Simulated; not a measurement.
# What LDA and r²SCAN cost for Ru14Pd

The system is a supercell of composition Ru14Pd. A run at the r²SCAN level (15 atoms, 4×4×2 k mesh) needed 15 s, on 8 threads of an Intel Xeon 6975P-C (Granite Rapids). Every run below took under a minute.

Cell: 15 atoms, edges of 5.445, 5.445 and 8.574 Å, angles of 90°, 90° and 120°, 14.68 Å³ per atom. Single points with forces, run with an electronic-structure code. Settings: a 4×4×2 k mesh; no spin polarisation. Each one ran with 8 threads of an Intel Xeon 6975P-C (Granite Rapids).
- LDA (plane waves to 420 eV with PAW (an earlier set)): 7.4 s; no gap, largest force 0.170 eV/Å
- PBEsol (plane waves to 420 eV with PAW (an earlier set)): 5.4 s; no gap, largest force 0.111 eV/Å
- r²SCAN (plane waves to 500 eV with PAW (an earlier set)): 15 s; no gap, largest force 0.093 eV/Å

No ratio to LDA is drawn for r²SCAN, since the runs differ in settings.

The r²SCAN run was launched with `dft run input.yaml --threads 8 --pin off --max-ram 18841MiB --backend cpu --events-out ev --progress --plain --runs-dir out`.

Times are wall-clock times, each measured once on a shared host, where other jobs can slow it. The program was a development build of December 2026, and later builds may differ in speed. Results belong to these settings; their convergence is not shown here.
